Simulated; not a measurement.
# The cost of calculations on C3H10GeSi

C3H10GeSi (SMILES C=C[SiH](C)[GeH3]) has 15 atoms, and is taken here as neutral and with spin multiplicity 3, which need not be its ground state. A run at the PBE0/def2-SVPD level (202 basis functions) finished in 8.7 s, on 4 threads of an Arm Neoverse V1.

Neighbour distances include: Ge–Si 2.40 Å, Si–C 1.88 to 1.90 Å, C–C 1.34 Å, Ge–H 1.55 Å. Single point, computed with an electronic-structure code. Settings: def2-SVPD (202 functions); unrestricted. PBE0 took 8.7 s on 4 threads of an Arm Neoverse V1. Result: energy −2485.69911 hartree.

Another geometry was used too. Neighbour distances include: Ge–Si 2.35 Å, Si–C 1.89 to 1.90 Å, C–C 1.32 Å, Ge–H 1.50 Å. Single point, run with an electronic-structure code. Settings: def2-SVP (142 functions); unrestricted; no search from other starts. r²SCAN-D4 took 4.2 s on 4 threads of an Arm Neoverse V1. Result: energy −2486.10945 hartree.

The PBE0/def2-SVPD run was launched with `dft run input.yaml --threads 4 --pin off --max-ram 7830MiB --events-out events.jsonl --progress --plain --runs-dir runs`.

Times are wall-clock times, each measured once on a shared host, where other jobs can slow it. The program was a development build of December 2026, and later builds may differ in speed. Unless noted, its times include a search for a lower state from other starts. The results hold for the settings shown, and need not be converged.
